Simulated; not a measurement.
# C4H12Ge at 3 levels of theory: results, times and hardware

C4H12Ge (SMILES CC[CH](C)[GeH3]) has 17 atoms, and is taken here as neutral and with spin multiplicity 1. A run at the CCSD(T)/def2-SVP level (148 basis functions) finished in 81 s, on 2 threads of an Arm Neoverse V1. Every run below took under five minutes.

Neighbour distances: Ge–C 1.99 Å, C–C 1.53 to 1.54 Å, Ge–H 1.55 to 1.56 Å, C–H 1.11 Å. Single points, run with an electronic-structure code. Each run used 2 threads of an Arm Neoverse V1.
- MP2 (def2-TZVPP, 340 functions; 13 frozen orbitals): 23 s; energy −2234.85401 hartree, correlation energy −0.98271 hartree
- CCSD(T) (def2-SVP, 148 functions; 13 frozen orbitals): 81 s; energy −2234.35847 hartree, correlation energy −0.91944 hartree

No ratio is drawn from the two times, since the runs differ in settings.

Another geometry was used too. Neighbour distances: Ge–C 1.99 Å, C–C 1.52 to 1.53 Å, Ge–H 1.50 Å, C–H 1.09 to 1.10 Å. Single point, computed with an electronic-structure code. Settings: def2-SVP (148 functions); no search from other starts. r²SCAN-D4 took 11 s on 2 threads of an AMD EPYC (Zen 3). Result: energy −2236.15513 hartree, HOMO–LUMO gap 7.91 eV.

The CCSD(T)/def2-SVP run was launched with `dft run input.yaml --threads 2 --pin off --max-ram 5220MiB --events-out events.jsonl --progress --plain --runs-dir runs`.

Each time is the wall time of a single run on a shared host, where other jobs can slow it. The program was a development build of December 2026, and later builds may differ in speed. Unless noted, its times include a search for a lower state from other starts. Results belong to these settings; their convergence is not shown here.
